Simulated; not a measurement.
# CHClSi2 at 2 levels of theory: results, times and hardware

CHClSi2 (SMILES ClC1[Si]#[Si]1) has 5 atoms, and is taken here as neutral and with spin multiplicity 3, which need not be its ground state. A run at the r²SCAN-D4/def2-SVP level (73 basis functions) needed 5.1 s, on 1 thread of an Arm Neoverse V1. Every run below took under ten seconds.

Neighbour distances: Si–Si 2.28 Å, C–Cl 1.82 Å, Si–C 1.95 Å, C–H 1.09 Å. Single points, computed with an electronic-structure code. Settings: unrestricted. Each run used 1 thread of an Arm Neoverse V1.
- r²SCAN-D4 (def2-SVP, 73 functions; no search from other starts): 5.1 s; energy −1077.29727 hartree
- HF (STO-3G, 33 functions): 0.65 s; energy −1063.61956 hartree

No ratio is drawn from the two times, since the runs differ in settings.

The r²SCAN-D4/def2-SVP run was launched with `dft run input.yaml --threads 1 --pin off --max-ram 2610MiB --events-out events.jsonl --progress --plain --runs-dir runs`.

Times are wall-clock times, each measured once on a shared host, where other jobs can slow it. The times of the program are those of a development build of December 2026. Unless noted, its times include a search for a lower state from other starts. The results hold for the settings shown, and need not be converged.
